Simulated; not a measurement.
# What r²SCAN and CCSD(T) cost for CBrCl2F

CBrCl2F (SMILES F[C-](Br)[Cl+]Cl) has 5 atoms, and is taken here as neutral and with spin multiplicity 1. A run at the CCSD(T)/def2-SVP level (96 basis functions) needed 47 s, on 1 thread of an AMD EPYC (Zen 3).

Neighbour distances: C–Br 1.85 Å, Cl–Cl 2.44 Å, C–Cl 1.63 Å, C–F 1.30 Å. Single points, run with an electronic-structure code. Each one ran with 1 thread of an AMD EPYC (Zen 3).
- PBE0 (def2-TZVPD, 226 functions; also forces): 51 s; energy −3631.74614 hartree, HOMO–LUMO gap 3.46 eV, dipole 5.79 D
- MP2 (def2-TZVPP, 194 functions; 21 frozen orbitals): 60 s; energy −3629.73847 hartree, correlation energy −1.09900 hartree
- CCSD(T) (def2-SVP, 96 functions; 21 frozen orbitals): 47 s; energy −3628.72392 hartree, correlation energy −0.90498 hartree

No ratio to PBE0/def2-TZVPD is drawn for MP2/def2-TZVPP or CCSD(T)/def2-SVP, since the runs differ in settings.

Another geometry was used too. Neighbour distances: C–Br 1.88 Å, Cl–Cl 2.32 Å, C–Cl 1.63 Å, C–F 1.34 Å. Single point, run with an electronic-structure code. Settings: def2-SVP (96 functions); no search from other starts. r²SCAN-D4 took 7.9 s on 1 thread of an AMD EPYC (Zen 3). Result: energy −3631.55356 hartree.

The CCSD(T)/def2-SVP run was launched with `dft run input.yaml --threads 1 --pin off --max-ram 2610MiB --events-out events.jsonl --progress --plain --runs-dir runs`.

Each time is the wall time of a single run on a host shared with other jobs, which makes it rough. The times of the program are those of a development build of December 2026. Unless noted, its times include a search for a lower state from other starts. Results belong to these settings; their convergence is not shown here.
